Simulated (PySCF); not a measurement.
# How long does B3LYP take for C3H9NSi?

C3H9NSi (SMILES CN[SiH]1CC1) has 14 atoms, and is taken here as neutral and with spin multiplicity 1. An NMR calculation at the B3LYP/pcSseg-1 level (137 basis functions) needed 9.5 s in PySCF, on 1 thread of an Arm Neoverse V1.

Neighbour distances include: Si–N 1.72 Å, Si–C 1.85 Å, C–N 1.44 Å, C–C 1.55 Å. NMR calculations, computed with PySCF 2.14.0 (with in-house routines). Settings: pcSseg-1 (137 functions); density fitting. Each one ran with 1 thread of an Arm Neoverse V1.
- KT3: 17 s; mean C shielding 170.5 ppm, mean H shielding 29.68 ppm, HOMO–LUMO gap 5.45 eV
- PBE: 16 s; mean C shielding 168.8 ppm, mean H shielding 29.54 ppm, HOMO–LUMO gap 5.40 eV
- B3LYP: 9.5 s; mean C shielding 169.5 ppm, mean H shielding 29.82 ppm, HOMO–LUMO gap 7.06 eV
- B97-2: 9.1 s; mean C shielding 173.8 ppm, mean H shielding 29.82 ppm, HOMO–LUMO gap 7.27 eV
- PBE0: 9.1 s; mean C shielding 174.8 ppm, mean H shielding 29.70 ppm, HOMO–LUMO gap 7.52 eV

With matching settings and hardware, PBE0 took about 0.56 times as long as PBE. A ratio under one can come from fewer iterations or a quieter host.

Each time is the wall time of a single run on a host shared with other jobs, which makes it rough. The results hold for the settings shown, and need not be converged.
